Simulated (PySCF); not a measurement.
# How long does PBE0 take for C5H19ClF2O4Si6?

C5H19ClF2O4Si6 (SMILES C=C[SiH](F)O[SiH](Cl)O[SiH]([SiH3])O[SiH](C)O[Si](C)(C)F) has 37 atoms, and is taken here as neutral and with spin multiplicity 1. A run at the PBE0/6-31G* level (318 basis functions) finished in 1.7 min in PySCF, on 1 thread of an Arm Neoverse V1. Every run below took under five minutes.

Neighbour distances include: Si–Cl 1.99 Å, Si–Si 2.29 Å, Si–F 1.61 to 1.63 Å, Si–O 1.60 to 1.64 Å. NMR calculation with fields on a grid, computed with PySCF 2.14.0 (with in-house routines). Settings: 6-31G* (318 functions); density fitting. mPW1PW91 took 4.5 min on 1 thread of an Arm Neoverse V1. Result: mean C shielding 142.4 ppm, mean H shielding 29.56 ppm, HOMO–LUMO gap 7.44 eV.

The geometry is the same as above. Single point, run with PySCF 2.14.0 (with in-house routines). Settings: 6-31G* (318 functions); density fitting. PBE0 took 1.7 min on 1 thread of an Arm Neoverse V1. Result: energy −2898.48276 hartree, HOMO–LUMO gap 7.41 eV, dipole 2.39 D.

Times are wall-clock times, each measured once on a host shared with other jobs, which makes it rough. Results belong to these settings; their convergence is not shown here.
